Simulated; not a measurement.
What r²SCAN and HSE06 cost for La8Al8SeO23

The system is a supercell of composition La8Al8SeO23 with a charge of +1 per cell. A run at the HSE06 level (40 atoms, 1×1×1 shifted k mesh) finished in 3.5 min, on 7 threads of an Arm Neoverse V2. Every run below took under five minutes.

Cell: 40 atoms, edges of 7.544 Å, angles of 90°, 10.73 Å³ per atom. Single points with forces, populations and analysis of states, computed with an electronic-structure code. Settings: a 1×1×1 shifted k mesh; spin-polarised; symmetry off. Each run used 7 threads of an Arm Neoverse V2.

Method  Basis        Gap (eV)  Largest force (eV/Å)  Net moment (μB)  Wall time
r²SCAN  PAW, 500 eV  0.37      0.240                 1.00             35 s
HSE06   PAW, 420 eV  1.01      0.363                 1.00             3.5 min

No ratio is drawn from the two times, since the runs differ in settings. At one k point in this cell, the results of HSE06 may be off.

The HSE06 run was launched with:
    dft run in.yaml --threads 7 --pin off --max-ram 13300MiB --runs-dir r --events-out ev --progress --plain

Each time is the wall time of a single run on a shared host, where other jobs can slow it. The program was a development build of December 2026, and later builds may differ in speed. With spin, its times can include a search for a lower state. Gaps lie between the cell's highest filled and lowest empty level on the k mesh. The 1×1×1 mesh is coarse, and a denser one would cost more. Results belong to these settings; their convergence is not shown here.
